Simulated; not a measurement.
The cost of calculations on GeNH4

GeNH4 has 6 atoms, and is taken here with a charge of +1 and with spin multiplicity 1. A run at the CCSDT(Q)/cc-pVDZ level (61 basis functions) took 95 s, on 1 thread of an Arm Neoverse N1. Every run below took under five minutes.

Neighbour distances: Ge–N 1.84 Å, Ge–H 1.55 Å, N–H 1.01 Å. Single points, computed with an electronic-structure code. Settings: cc-pVDZ (61 functions). Each run used 1 thread of an Arm Neoverse N1.

Method    Energy (hartree)  Correlation energy (hartree)  Wall time  Notes
PBE       −2133.42504       –                             3.2 s      unrestricted
B97M-V    −2133.40901       –                             15 s       unrestricted
r²SCAN    −2133.76331       –                             12 s       unrestricted
HF        −2131.81118       –                             4.5 s      unrestricted
B3LYP     −2133.85673       –                             4.7 s      unrestricted
PBE0      −2133.47849       –                             4.8 s      unrestricted
ωB97M-V   −2133.65692       –                             19 s       unrestricted
B2PLYP    −2133.33275       –                             14 s       15 frozen orbitals; unrestricted
MP2       −2132.07339       −0.26765                      0.67 s     15 frozen orbitals; density fitting
RPA@PBE   −2132.24105       −0.46935                      7.0 s      15 frozen orbitals; unrestricted
CCSD(T)   −2132.11063       −0.29946                      12 s       15 frozen orbitals; unrestricted
CCSDT(Q)  −2132.11482       −0.30364                      95 s       15 frozen orbitals; unrestricted

No ratio to PBE is drawn for the higher levels, because of different settings or searches for a lower state. ⟨S²⟩ of the unrestricted determinant reaches 0.53, against 0.00 for a pure spin state. CCSDT(Q) lies 4.19 millihartree below CCSD(T). The T1 diagnostic reaches 0.096, so coupled cluster is less dependable here than usual.

The CCSDT(Q) run was launched with:
    dft run in.yaml --threads 1 --pin off --events-out ev --progress --plain --max-ram 2393MiB

Each time is the wall time of a single run on a shared host, where other jobs can slow it. The times of the program are those of a development build of December 2026. Unless noted, its times include a search for a lower state from other starts. Results belong to these settings; their convergence is not shown here.
